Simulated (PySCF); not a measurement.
# Timings for C5H13AsGe: ωB97X-D and PBE0

C5H13AsGe (SMILES [AsH2][GeH2][CH]1CCCC1) has 20 atoms, and is taken here as neutral and with spin multiplicity 1. An NMR calculation at the PBE0/pcSseg-1 level (232 basis functions) needed 67 s in PySCF, on 1 thread of an Arm Neoverse V1. Every run below took under five minutes.

Neighbour distances include: Ge–As 2.43 Å, Ge–C 1.97 Å, C–C 1.53 to 1.55 Å, As–H 1.53 Å. NMR calculations, run with PySCF 2.14.0 (with in-house routines). Settings: pcSseg-1 (232 functions); density fitting. Each run used 1 thread of an Arm Neoverse V1.

| Method | Mean C shielding (ppm) | Mean H shielding (ppm) | HOMO–LUMO gap (eV) | Wall time | Notes |
| --- | --- | --- | --- | --- | --- |
| PBE0 | 155.3 | 29.33 | 7.67 | 67 s | also field gradients and fields on a grid |
| ωB97X-D | 156.0 | 29.49 | 11.09 | 66 s |  |

No ratio is drawn from the two times, since the runs differ in settings.

Each time is the wall time of a single run on a host shared with other jobs, which makes it rough. The results hold for the settings shown, and need not be converged.
